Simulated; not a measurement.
# CFNSi at 3 levels of theory: results, times and hardware

CFNSi has 4 atoms, and is taken here as neutral and with spin multiplicity 1. A run at the CCSD(T)/def2-TZVPP level (135 basis functions) finished in 11 s, on 2 threads of an Arm Neoverse V2. Every run below took under a minute.

Neighbour distances: Si–F 1.60 Å, Si–N 1.77 Å, C–N 1.18 Å. Single points, run with an electronic-structure code. Hardware for each run: 2 threads of an Arm Neoverse V2.

| Method | Basis | Energy (hartree) | Correlation energy (hartree) | HOMO–LUMO gap (eV) | Dipole (D) | Wall time | Notes |
| --- | --- | --- | --- | --- | --- | --- | --- |
| PBE0 | def2-TZVPD (157 functions) | −481.95975 | – | 5.28 | 2.18 | 2.0 s | also forces |
| CCSD(T) | def2-TZVPP (135 functions) | −481.51386 | −0.70171 | – | – | 11 s | 8 frozen orbitals |

No cost ratio is given, since the runs differ in settings.

Another geometry was used too. Neighbour distances: Si–F 1.62 Å, Si–N 1.75 Å, C–N 1.17 Å. Single point, computed with an electronic-structure code. Settings: def2-SVP (60 functions); no search from other starts. r²SCAN-D4 took 0.75 s on 2 threads of an Arm Neoverse V2. Result: energy −481.82031 hartree.

The CCSD(T)/def2-TZVPP run was launched with `dft run input.yaml --threads 2 --pin off --max-ram 4350MiB --events-out events.jsonl --progress --plain --runs-dir runs`.

Times are wall-clock times, each measured once on a host shared with other jobs, which makes it rough. The program was a development build of December 2026, and later builds may differ in speed. Unless noted, its times include a search for a lower state from other starts. The results hold for the settings shown, and need not be converged.
